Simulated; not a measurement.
# What PBE and CCSD(T) cost for Ag2Cl2

Ag2Cl2 has 4 atoms, and is taken here with a charge of −1 and with spin multiplicity 2. A run at the CCSD(T)/def2-SVPD level (122 basis functions) finished in 2.2 min, on 4 threads of an Arm Neoverse V1, building on an earlier run. Every run below took under five minutes.

Neighbour distances: Ag–Ag 2.67 Å, Ag–Cl 2.39 Å. Single points, run with an electronic-structure code. Settings: unrestricted; no search from other starts; core potential; started from an earlier run. Hardware for each run: 4 threads of an Arm Neoverse V1.

| Method | Basis | Energy (hartree) | Correlation energy (hartree) | Wall time | Notes |
| --- | --- | --- | --- | --- | --- |
| PBE-D4 | def2-TZVPD (172 functions) | −1214.26667 | – | 3.4 s | also forces |
| r²SCAN-D4 | def2-TZVPD (172 functions) | −1214.65354 | – | 8.5 s |  |
| HF | def2-TZVPD (172 functions) | −1211.44582 | – | 3.6 s |  |
| BHLYP-D4 | def2-TZVPD (172 functions) | −1214.42225 | – | 6.5 s |  |
| PBE0-D4 | def2-TZVPD (172 functions) | −1214.29960 | – | 5.5 s |  |
| CCSD(T) | def2-SVPD (122 functions) | −1212.11237 | −1.02534 | 2.2 min | 10 frozen orbitals |

No ratio to PBE-D4/def2-TZVPD is drawn for the higher levels, since the runs differ in settings.

The CCSD(T)/def2-SVPD run was launched with `dft run in.yaml --threads 4 --pin off --events-out ev --progress --plain --max-ram 3916MiB`.

Each time is the wall time of a single run on a shared host, where other jobs can slow it. The program was a development build of December 2026, and later builds may differ in speed. Results belong to these settings; their convergence is not shown here.
